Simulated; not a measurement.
# What PBE and r²SCAN cost for CdAl

The system is a crystal of composition CdAl. A relaxation of cell and atoms at the r²SCAN level (2 atoms, 14×14×10 k mesh) took 4.0 min, on 1 thread of an Intel Xeon at 2.5 GHz (Skylake/Cascade Lake).

Starting cell: 2 atoms, space group P4/mmm, edges of 3.049, 3.049 and 4.179 Å, angles of 90°, 19.42 Å³ per atom. Relaxation of cell and atoms, computed with an electronic-structure code. Settings: plane waves to 500 eV with PAW; a 14×14×10 k mesh; no spin polarisation. r²SCAN took 4.0 min on 1 thread of an Intel Xeon at 2.5 GHz (Skylake/Cascade Lake). Result: relaxed volume 19.35 Å³/atom, no gap.

Starting cell: 8 atoms, space group P4/mmm, edges of 6.106 Å, angles of 120.2°, 120.2° and 89.7°, 20.07 Å³ per atom. Relaxation of cell and atoms, run with an electronic-structure code. Settings: plane waves to 420 eV with PAW; an 8×8×8 k mesh; no spin polarisation. PBE took 60 s on 1 thread of an Arm Neoverse V2. Result: relaxed volume 20.16 Å³/atom, no gap.

The r²SCAN run was launched with `dft run input.yaml --threads 1 --pin off --max-ram 2560MiB --backend cpu --events-out ev --progress --plain --runs-dir out`.

Each time is the wall time of a single run on a host shared with other jobs, which makes it rough. The times of the program are those of a development build of December 2026. Results belong to these settings; their convergence is not shown here.
